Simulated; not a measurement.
# Rb2CaBr4: results and run times by method

The system is a crystal of composition Rb2CaBr4. A run at the r²SCAN level (14 atoms, 4×4×4 k mesh) took 6.4 min, on 1 thread of an Intel Xeon 6975P-C (Granite Rapids).

Cell: 14 atoms, space group C2/c, edges of 9.509, 9.509 and 8.188 Å, angles of 90.4°, 90.4° and 129.8°, 40.64 Å³ per atom. Single points, run with an electronic-structure code. Settings: a 4×4×4 k mesh; no spin polarisation. Hardware for each run: 1 thread of an Intel Xeon 6975P-C (Granite Rapids).

| Method | Basis | Gap (eV) | Pressure (GPa) | Largest force (eV/Å) | Wall time | Notes |
| --- | --- | --- | --- | --- | --- | --- |
| PBE | PAW, 420 eV | 4.23 | – | – | 72 s | started from an earlier run; also analysis of states |
| r²SCAN | PAW, 500 eV | 4.90 | −0.5 | 0.043 | 6.4 min | also forces, stress, bands on a path, DOS, populations and fields on a grid |

No cost ratio is given, since the runs differ in settings.

The r²SCAN run was launched with `dft run input.yaml --threads 1 --pin off --max-ram 2560MiB --backend cpu --events-out ev --progress --plain --runs-dir out`.

Times are wall-clock times, each measured once on a host shared with other jobs, which makes it rough. The program was a development build of December 2026, and later builds may differ in speed. Gaps are read on the k mesh, which can miss the band edges. Results belong to these settings; their convergence is not shown here.
